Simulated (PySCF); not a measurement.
# How long does G₀W₀@PBE0 take for MgHCl?

The system is MgHCl in a periodic box. A run at the G₀W₀@PBE0 level (3 atoms, 1×1×1 k mesh) needed 12 s in PySCF, on 2 threads of an Intel Xeon at 2.7 GHz, building on an earlier run. Every run below took under a minute.

Cell: 3 atoms, edges of 13.000, 10.000 and 11.000 Å, angles of 90°. Single points, run with PySCF 2.14.0. Settings: Gaussian basis cc-pvdz (all-electron); a 1×1×1 k mesh; no spin polarisation; integrals read from an earlier run. Each one ran with 2 threads of an Intel Xeon at 2.7 GHz.
- RPA@PBE (6 frozen bands; time includes a second solve with a finite-size correction): 15 s; correlation energy −2.704 eV/atom
- G₀W₀@PBE0 (6 frozen bands): 12 s; gap 11.01 eV

No cost ratio is given, because of a start from an earlier run. The 11.01 eV of G₀W₀@PBE0 is a quasiparticle gap; its starting point has 7.29 eV.

The G₀W₀@PBE0 run was launched with `OMP_NUM_THREADS=2 python -u run.py > log`.

Times are wall-clock times, each measured once on a host shared with other jobs, which makes it rough. Gaps lie between the cell's highest filled and lowest empty level on the k mesh. The results hold for the settings shown, and need not be converged.
